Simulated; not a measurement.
# FeN: results and run times by method

FeN has 2 atoms, and is taken here as neutral and with spin multiplicity 6, which need not be its ground state. A run at the MP2/def2-QZVPP level (157 basis functions) took 1.7 min, on 1 thread of an Arm Neoverse V1.

Neighbour distances: Fe–N 1.61 Å. Single points, computed with an electronic-structure code. Settings: unrestricted.

| Method | Basis | Energy (hartree) | Correlation energy (hartree) | Wall time | Hardware | Notes |
| --- | --- | --- | --- | --- | --- | --- |
| PBE | def2-SVP (45 functions) | −1317.83311 | – | 5.5 s | 1 thread, AMD EPYC 7B13 (Zen 3) |  |
| r²SCAN | def2-SVP (45 functions) | −1318.07704 | – | 3.1 s | 1 thread, AMD EPYC 7B13 (Zen 3) |  |
| HF | def2-SVP (45 functions) | −1316.50602 | – | 6.5 s | 1 thread, AMD EPYC 7B13 (Zen 3) |  |
| B3LYP | def2-SVP (45 functions) | −1318.13673 | – | 1.8 s | 1 thread, AMD EPYC 7B13 (Zen 3) |  |
| PBE0 | def2-SVP (45 functions) | −1317.81497 | – | 2.1 s | 1 thread, AMD EPYC 7B13 (Zen 3) |  |
| ωB97M-V | def2-SVP (45 functions) | −1317.99168 | – | 9.0 s | 1 thread, AMD EPYC 7B13 (Zen 3) |  |
| PBE-QIDH | def2-SVP (45 functions) | −1317.47897 | – | 21 s | 1 thread, AMD EPYC 7B13 (Zen 3) | 10 frozen orbitals |
| MP2 | def2-QZVPP (157 functions) | −1317.15851 | −0.37537 | 1.7 min | 1 thread, Arm Neoverse V1 | 10 frozen orbitals |
| RPA@PBE | def2-SVP (45 functions) | −1316.97890 | −0.60100 | 8.0 s | 1 thread, AMD EPYC 7B13 (Zen 3) | 10 frozen orbitals |

No ratio to PBE/def2-SVP is drawn for the higher levels, because of different hardware or settings or searches for a lower state. ⟨S²⟩ of the unrestricted determinant reaches 9.51, against 8.75 for a pure spin state.

Another geometry was used too. Neighbour distances: Fe–N 1.27 Å. The geometry need not be a minimum. Single points, run with an electronic-structure code. Settings: def2-SVP (45 functions). Each one ran with 1 thread of an Intel Xeon Platinum 8259CL (Cascade Lake).

| Method | Energy (hartree) | Correlation energy (hartree) | Wall time | Notes |
| --- | --- | --- | --- | --- |
| PBE | −1317.69881 | – | 2.2 s | unrestricted |
| CCSDT(Q) | −1316.70859 | −0.39853 | 46 s | 10 frozen orbitals; restricted open-shell |

No ratio is drawn from the two times, since the runs differ in settings. The T1 diagnostic reaches 0.057, so coupled cluster is less dependable here than usual.

The MP2/def2-QZVPP run was launched with `dft run in.yaml --threads 1 --pin off --events-out ev --progress --plain --max-ram 1843MiB`.

Each time is the wall time of a single run on a host shared with other jobs, which makes it rough. The program was a development build of December 2026, and later builds may differ in speed. Unless noted, its times include a search for a lower state from other starts. Results belong to these settings; their convergence is not shown here.
